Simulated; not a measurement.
# CH5NO3 at 2 levels of theory: results, times and hardware

CH5NO3 (SMILES NC(O)(O)O) has 10 atoms, and is taken here as neutral and with spin multiplicity 3, which need not be its ground state. A run at the PBE0/def2-TZVPD level (239 basis functions) took 30 s, on 2 threads of an Intel Xeon at 2.5 GHz (Skylake/Cascade Lake). Every run below took under a minute.

Neighbour distances: C–O 1.39 to 1.40 Å, C–N 1.44 Å, O–H 0.97 Å, N–H 1.02 Å. Single point, run with an electronic-structure code. Settings: def2-TZVPD (239 functions); unrestricted. PBE0 took 30 s on 2 threads of an Intel Xeon at 2.5 GHz (Skylake/Cascade Lake). Result: energy −321.10035 hartree.

Another geometry was used too. Neighbour distances: C–O 1.37 to 1.39 Å, C–N 1.43 Å, O–H 0.96 Å, N–H 1.01 Å. Single point, computed with an electronic-structure code. Settings: def2-SVP (95 functions); unrestricted; no search from other starts. r²SCAN-D4 took 6.3 s on 2 threads of an Intel Xeon at 2.5 GHz (Skylake/Cascade Lake). Result: energy −320.87508 hartree.

The PBE0/def2-TZVPD run was launched with `dft run input.yaml --threads 2 --pin off --max-ram 4350MiB --events-out events.jsonl --progress --plain --runs-dir runs`.

Times are wall-clock times, each measured once on a shared host, where other jobs can slow it. The times of the program are those of a development build of December 2026. Unless noted, its times include a search for a lower state from other starts. Results belong to these settings; their convergence is not shown here.
